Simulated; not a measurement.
# Timings for C2H5AlF: HF and r²SCAN

C2H5AlF (SMILES C[CH][AlH][F]) has 9 atoms, and is taken here as neutral and with spin multiplicity 2. A run at the r²SCAN-D4/def2-SVP level (85 basis functions) finished in 1.8 s, on 2 threads of an Arm Neoverse V2. Every run below took under ten seconds.

Neighbour distances include: Al–F 1.65 Å, Al–C 1.95 Å, C–C 1.49 Å, Al–H 1.53 Å. Single points, run with an electronic-structure code. Settings: unrestricted. Hardware for each run: 2 threads of an Arm Neoverse V2.
- r²SCAN-D4 (def2-SVP, 85 functions; no search from other starts): 1.8 s; energy −421.17542 hartree
- HF (STO-3G, 29 functions): 0.10 s; energy −414.77763 hartree

No ratio is drawn from the two times, since the runs differ in settings.

The r²SCAN-D4/def2-SVP run was launched with `dft run input.yaml --threads 2 --pin off --max-ram 4350MiB --events-out events.jsonl --progress --plain --runs-dir runs`.

Each time is the wall time of a single run on a shared host, where other jobs can slow it. The times of the program are those of a development build of December 2026. Unless noted, its times include a search for a lower state from other starts. The results hold for the settings shown, and need not be converged.
